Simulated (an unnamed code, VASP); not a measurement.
# CaBI5 at 2 levels of theory: results, times and hardware

The system is a crystal of composition CaBI5. A relaxation of cell and atoms at the r²SCAN+rVV10 level (7 atoms, 4×4×4 k mesh) finished in 4.2 min in the unnamed code, on 4 threads of an Intel Xeon 6975P-C (Granite Rapids).

Starting cell: 7 atoms, space group Immm, edges of 9.764 Å, angles of 144.5°, 119.1° and 72.5°, 66.18 Å³ per atom. Relaxation of cell and atoms, run with the unnamed code. Settings: plane waves to 500 eV with PAW; a 4×4×4 k mesh; no spin polarisation. r²SCAN+rVV10 took 4.2 min on 4 threads of an Intel Xeon 6975P-C (Granite Rapids). Result: relaxed volume 49.98 Å³/atom, gap 1.53 eV.

The cell is the same as at the start above. Single point with forces and stress, run with VASP 6.6.1. Settings: plane waves to 500 eV with PAW (B, Ca_sv, I); a 4×4×4 k mesh; no spin polarisation; PBEsol with 1 MPI rank on an AMD EPYC (Zen 5). Result: gap 1.32 eV, pressure 0.0 GPa, largest force 0.034 eV/Å.

The r²SCAN+rVV10 run was launched with `dft run input.yaml --threads 4 --pin off --max-ram 4608MiB --backend cpu --events-out ev --progress --plain --runs-dir out`.

Times are wall-clock times, each measured once on a host shared with other jobs, which makes it rough. The times of the unnamed code are those of a development build of December 2026. Gaps are read on the k mesh, which can miss the band edges. The results hold for the settings shown, and need not be converged.
